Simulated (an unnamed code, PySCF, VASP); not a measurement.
# How long does G₀W₀@PBE0 take for H2O2?

The system is H2O2 in a periodic box. A run at the G₀W₀@PBE0 level (4 atoms, 1×1×1 k mesh) needed 5.2 s in PySCF, on 2 threads of an Intel Xeon at 2.7 GHz, building on an earlier run.

Cell: 4 atoms, edges of 12.922, 13.422 and 13.922 Å, angles of 90°. Single points, run with the unnamed code. Settings: a 1×1×1 k mesh; no spin polarisation. Each one ran with one NVIDIA H100 GPU and 2 threads of an AMD EPYC 7R13 (Zen 3).

| Method | Basis | Gap (eV) | Largest force (eV/Å) | Notes |
| --- | --- | --- | --- | --- |
| LDA | PAW, 420 eV | 4.87 | 0.896 | also forces |
| PBE | PAW, 420 eV | 4.96 | 0.004 | also forces |
| r²SCAN | PAW, 500 eV | 5.82 | 0.533 | also forces |
| HSE06-D3(BJ) | PAW, 420 eV | 7.38 | – |  |

No ratio to PBE is drawn for r²SCAN or HSE06-D3(BJ), since the runs differ in settings. From PBE to HSE06-D3(BJ) the gap goes from 4.96 to 7.38 eV.

Another structure of this composition: 4 atoms, edges of 10.000, 12.000 and 11.000 Å, angles of 90°. Single points, run with PySCF 2.14.0. Settings: Gaussian basis def2-svp (all-electron); a 1×1×1 k mesh; no spin polarisation; integrals read from an earlier run. Hardware for each run: 2 threads of an Intel Xeon at 2.7 GHz.

| Method | Gap (eV) | Correlation energy (eV/atom) | Wall time | Notes |
| --- | --- | --- | --- | --- |
| RPA@PBE | – | −3.880 | 6.5 s | 2 frozen bands; time includes a second solve with a finite-size correction |
| G₀W₀@PBE0 | 15.26 | – | 5.2 s | 2 frozen bands |

No ratio is drawn from the two times, because of a start from an earlier run. The 15.26 eV of G₀W₀@PBE0 is a quasiparticle gap; its starting point has 9.14 eV.

Cell: 4 atoms, edges of 12.922, 13.422 and 13.922 Å, angles of 90°. Single points with forces and stress, run with VASP 6.6.1. Settings: a 1×1×1 k mesh; no spin polarisation. Hardware for each run: 1 MPI rank on an Intel Xeon Platinum 8481C (Sapphire Rapids).

| Method | Basis | Gap (eV) | Largest force (eV/Å) |
| --- | --- | --- | --- |
| PBE | PAW (H, O), 520 eV | 4.92 | 0.189 |
| r²SCAN | PAW (H, O), 580 eV | 5.77 | 0.311 |
| HSE06-D3(BJ) | PAW (H, O), 520 eV | 7.35 | 0.872 |

The gap is 2.43 eV wider with HSE06-D3(BJ) than with PBE.

The G₀W₀@PBE0 run was launched with `OMP_NUM_THREADS=2 python -u run.py > log`.

Each time is the wall time of a single run on a host shared with other jobs, which makes it rough. The unnamed code was a development build of December 2026. Gaps lie between the cell's highest filled and lowest empty level on the k mesh. The results hold for the settings shown, and need not be converged.
